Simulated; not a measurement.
# What PBE and r²SCAN cost for Bi6O

The system is a crystal of composition Bi6O. A run at the r²SCAN level (7 atoms, 6×6×4 k mesh) took 23 s, on 1 thread of an Intel Xeon Platinum 8488C (Sapphire Rapids). Every run below took under a minute.

Cell: 7 atoms, space group P-3m1, edges of 5.544, 5.544 and 8.063 Å, angles of 90°, 90° and 120°, 30.66 Å³ per atom. Single points with forces and stress, run with an electronic-structure code. Settings: a 6×6×4 k mesh; no spin polarisation. Each run used 1 thread of an Intel Xeon Platinum 8488C (Sapphire Rapids).
- PBE (plane waves to 420 eV with PAW): 10 s; no gap, pressure 0.0 GPa, largest force 0.019 eV/Å
- r²SCAN (plane waves to 500 eV with PAW): 23 s; no gap, pressure −1.1 GPa, largest force 0.296 eV/Å

No ratio is drawn from the two times, since the runs differ in settings.

The r²SCAN run was launched with `dft run input.yaml --threads 1 --pin off --max-ram 2560MiB --backend cpu --events-out ev --progress --plain --runs-dir out`.

Each time is the wall time of a single run on a shared host, where other jobs can slow it. The program was a development build of December 2026, and later builds may differ in speed. The results hold for the settings shown, and need not be converged.
